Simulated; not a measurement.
# C6H5CuF3N at 3 levels of theory: results, times and hardware

C6H5CuF3N has 16 atoms, and is taken here as neutral and with spin multiplicity 3, which need not be its ground state. A run at the PBE0-D4/def2-TZVP level (385 basis functions) needed 20 s, on one NVIDIA H100 GPU and 2 threads of an AMD EPYC 7R13 (Zen 3). Every run below took under a minute.

Neighbour distances include: Cu–N 1.92 Å, Cu–C 1.93 Å, C–F 1.38 Å, C–N 1.36 Å. Single points, computed with an electronic-structure code. Settings: def2-TZVP (385 functions); unrestricted; no search from other starts. Each run used one NVIDIA H100 GPU and 2 threads of an AMD EPYC 7R13 (Zen 3).

| Method | Energy (hartree) | Wall time | Notes |
| --- | --- | --- | --- |
| PBE-D4 | −2225.74794 | 7.5 s | started from an earlier run |
| r²SCAN-D4 | −2226.31675 | 12 s | started from an earlier run |
| PBE0-D4 | −2225.73784 | 20 s |  |

No ratio to PBE-D4 is drawn for r²SCAN-D4 or PBE0-D4, because of different settings or a start from an earlier run.

The PBE0-D4 run was launched with `dft run in.yaml --threads 2 --pin off --events-out ev --progress --plain --max-ram 22528MiB --backend cuda --devices 0, --max-vram 18GiB`.

Each time is the wall time of a single run on a host shared with other jobs, which makes it rough. Other jobs may have used the GPU too. The times of the program are those of a development build of December 2026. Results belong to these settings; their convergence is not shown here.
